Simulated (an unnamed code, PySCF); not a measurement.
# What CCSD(T) cost for C4H5N

C4H5N (SMILES C=C(C)C#N) has 10 atoms, and is taken here as neutral and with spin multiplicity 1. A run at the CCSD(T)/def2-SVP level (95 basis functions) finished in 6.9 s in the unnamed code, on 2 threads of an Arm Neoverse V1.

Neighbour distances: C–N 1.15 Å, C–C 1.33 to 1.50 Å, C–H 1.08 to 1.09 Å. TDDFT calculations with polarisability, computed with PySCF 2.14.0 (with in-house routines). Settings: def2-SVPD (140 functions); density fitting. Each one ran with 1 thread of an Arm Neoverse N1.

| Method | Lowest singlet excitation (eV) | HOMO–LUMO gap (eV) | Notes |
| --- | --- | --- | --- |
| KT3 | 6.03 | 4.68 | 1 singlet; Tamm–Dancoff |
| PBE0 | 6.38 | 6.71 | 6 singlets and 2 triplets |

Another geometry was used too. Neighbour distances: C–N 1.17 Å, C–C 1.35 to 1.50 Å, C–H 1.09 to 1.10 Å. Single points, computed with the unnamed code. Each run used 2 threads of an Arm Neoverse V1.

| Method | Basis | Energy (hartree) | Correlation energy (hartree) | Wall time | Notes |
| --- | --- | --- | --- | --- | --- |
| MP2 | def2-TZVPP (225 functions) | −209.71476 | −0.83254 | 4.8 s | 5 frozen orbitals |
| CCSD(T) | def2-SVP (95 functions) | −209.40038 | −0.75396 | 6.9 s | 5 frozen orbitals |

No ratio is drawn from the two times, since the runs differ in settings.

Neighbour distances: C–N 1.15 Å, C–C 1.33 to 1.50 Å, C–H 1.08 to 1.09 Å. Single point, computed with the unnamed code. Settings: def2-SVP (95 functions); no search from other starts. r²SCAN-D4 took 1.6 s on 2 threads of an Arm Neoverse V1. Result: energy −209.86022 hartree, HOMO–LUMO gap 5.05 eV.

The CCSD(T)/def2-SVP run was launched with `dft run input.yaml --threads 2 --pin off --max-ram 5220MiB --events-out events.jsonl --progress --plain --runs-dir runs`.

Times are wall-clock times, each measured once on a host shared with other jobs, which makes it rough. The times of the unnamed code are those of a development build of December 2026. Unless noted, its times include a search for a lower state from other starts. Results belong to these settings; their convergence is not shown here.
